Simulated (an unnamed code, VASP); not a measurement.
# What r²SCAN cost for LaCuH4

The system is a crystal of composition LaCuH4. A relaxation of cell and atoms at the r²SCAN+rVV10 level (6 atoms, 6×6×6 k mesh) finished in 4.3 min in the unnamed code, on 2 threads of an Arm Neoverse V1.

Starting cell: 6 atoms, space group I-4, edges of 4.635 Å, angles of 116.5°, 116.5° and 96.2°, 12.28 Å³ per atom. Relaxation of cell and atoms, run with the unnamed code. Further output: fields on a grid. Settings: plane waves to 500 eV with PAW; a 6×6×6 k mesh; no spin polarisation. r²SCAN+rVV10 took 4.3 min on 2 threads of an Arm Neoverse V1. Result: relaxed volume 10.38 Å³/atom, gap 1.00 eV.

The cell is the same as at the start above. Single point with forces and stress, run with VASP 6.6.1. Settings: plane waves to 600 eV with PAW (Cu, H, La); a 6×6×6 k mesh; no spin polarisation; PBEsol with 1 MPI rank on an AMD EPYC (Zen 5). Result: gap 1.43 eV, pressure 0.2 GPa, largest force 0.020 eV/Å.

The r²SCAN+rVV10 run was launched with `dft run input.yaml --threads 2 --pin off --max-ram 2211MiB --backend cpu --events-out ev --progress --plain --runs-dir out`.

Times are wall-clock times, each measured once on a shared host, where other jobs can slow it. The unnamed code was a development build of December 2026, and later builds may differ in speed. Gaps are read on the k mesh, which can miss the band edges. Results belong to these settings; their convergence is not shown here.
